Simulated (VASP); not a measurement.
# Mg11Cd5O16 at 2 levels of theory: results, times and hardware

The system is a periodic cell of composition Mg11Cd5O16. A run at the HSE06 level (64 atoms, 1×1×1 k mesh) took 13 min in VASP, with 4 MPI ranks on a virtual AMD Turin.

Cell: 64 atoms, space group P1, edges of 8.793 Å, angles of 90°, 10.62 Å³ per atom. Single points with forces and stress, run with VASP 6.6.1. Settings: plane waves to 520 eV with PAW (Cd, Mg, O); no spin polarisation.

| Method | k mesh | Gap (eV) | Pressure (GPa) | Largest force (eV/Å) | Wall time | Hardware | Notes |
| --- | --- | --- | --- | --- | --- | --- | --- |
| PBEsol | 1×1×1 shifted | 2.64 | 0.4 | 0.123 | 32 min | 1 MPI rank, AMD EPYC 7R43 (Zen 3) | symmetry off |
| HSE06 | 1×1×1 | 3.10 | −0.1 | 0.166 | 13 min | 4 MPI ranks, virtual AMD Turin | PRECFOCK = Fast |

No cost ratio is given, since the runs differ in hardware and settings. The time of HSE06 includes a first step with PBE, which took 86 s. A busy host probably lengthened the run of HSE06.

Each step of the HSE06 run was launched with `mpirun -np 4 vasp_gam > vasp.out`.

Times are wall-clock times, each measured once on a host shared with other jobs, which makes it rough. Gaps are read on the k mesh, which can miss the band edges. The 1×1×1 mesh is coarse, and a denser one would cost more. Results belong to these settings; their convergence is not shown here.
